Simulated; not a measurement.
The cost of calculations on YTlSe2

The system is a crystal of composition YTlSe2. A run at the G₀W₀@PBE level (4 atoms, 4×4×4 k mesh) finished in 8.7 min, on 2 threads of an Intel Xeon Platinum 8488C (Sapphire Rapids). Every run below took under ten minutes.

Cell: 4 atoms, space group R-3m, edges of 8.107 Å, angles of 29.8°, 29.16 Å³ per atom. Single points, run with an electronic-structure code. Settings: no spin polarisation. Hardware for each run: 2 threads of an Intel Xeon Platinum 8488C (Sapphire Rapids).

Method    Basis        k mesh  Gap (eV)  Pressure (GPa)  Largest force (eV/Å)  Wall time  Notes
PBE       PAW, 420 eV  8×8×8   1.26      0.6             0.035                 6.3 s      also forces, stress and bands on a path
r²SCAN    PAW, 500 eV  8×8×8   1.61      0.0             0.000                 18 s       also forces, stress and bands on a path
G₀W₀@PBE  PAW, 420 eV  4×4×4   1.90      –               –                     8.7 min    348 empty bands; screening to 120 eV; contour deformation

No ratio to PBE is drawn for r²SCAN or G₀W₀@PBE, since the runs differ in settings. The 1.90 eV of G₀W₀@PBE is a quasiparticle gap; its starting point has 1.25 eV.

Starting cell: 4 atoms, space group R-3m, edges of 8.130 Å, angles of 29.9°, 29.53 Å³ per atom. Relaxations of cell and atoms, computed with an electronic-structure code. Settings: a 6×6×6 k mesh; no spin polarisation. Each run used 2 threads of an Intel Xeon Platinum 8488C (Sapphire Rapids).

Method  Basis        Relaxed volume (Å³/atom)  Gap (eV)  Wall time  Notes
PBEsol  PAW, 420 eV  27.78                     0.95      16 s
r²SCAN  PAW, 500 eV  29.16                     1.61      27 s       also fields on a grid

No cost ratio is given, since the runs differ in settings.

The G₀W₀@PBE run was launched with:
    dft run input.yaml --threads 2 --pin off --max-ram 2211MiB --backend cpu --events-out ev --progress --plain --runs-dir out

Times are wall-clock times, each measured once on a shared host, where other jobs can slow it. The times of the program are those of a development build of December 2026. Gaps are read on the k mesh, which can miss the band edges. Results belong to these settings; their convergence is not shown here.
